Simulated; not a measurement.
RbGaTeBr2 at 2 levels of theory: results, times and hardware

The system is a crystal of composition RbGaTeBr2. A run at the r²SCAN level (5 atoms, 6×4×4 k mesh) finished in 16 s, on 1 thread of an Intel Xeon 6975P-C (Granite Rapids). Every run below took under ten minutes.

Starting cell: 5 atoms, space group Amm2, edges of 4.609, 6.382 and 6.382 Å, angles of 86.5°, 90° and 90°, 37.47 Å³ per atom. Relaxation of cell and atoms, run with an electronic-structure code. Further output: fields on a grid. Settings: plane waves to 420 eV with PAW; an 8×6×6 k mesh; no spin polarisation. PBE took 9.2 min on 1 thread of an Intel Xeon 6975P-C (Granite Rapids). Result: relaxed volume 40.16 Å³/atom, gap 1.64 eV.

Another cell: 5 atoms, space group Amm2, edges of 4.274, 7.201 and 7.201 Å, angles of 65°, 90° and 90°, 40.16 Å³ per atom. Single point with forces and stress, computed with an electronic-structure code. Settings: plane waves to 500 eV with PAW; a 6×4×4 k mesh; no spin polarisation. r²SCAN took 16 s on 1 thread of an Intel Xeon 6975P-C (Granite Rapids). Result: gap 2.02 eV, pressure −0.9 GPa, largest force 0.217 eV/Å.

The r²SCAN run was launched with:
    dft run input.yaml --threads 1 --pin off --max-ram 2560MiB --backend cpu --events-out ev --progress --plain --runs-dir out

Each time is the wall time of a single run on a host shared with other jobs, which makes it rough. The times of the program are those of a development build of December 2026. Gaps are read on the k mesh, which can miss the band edges. The results hold for the settings shown, and need not be converged.
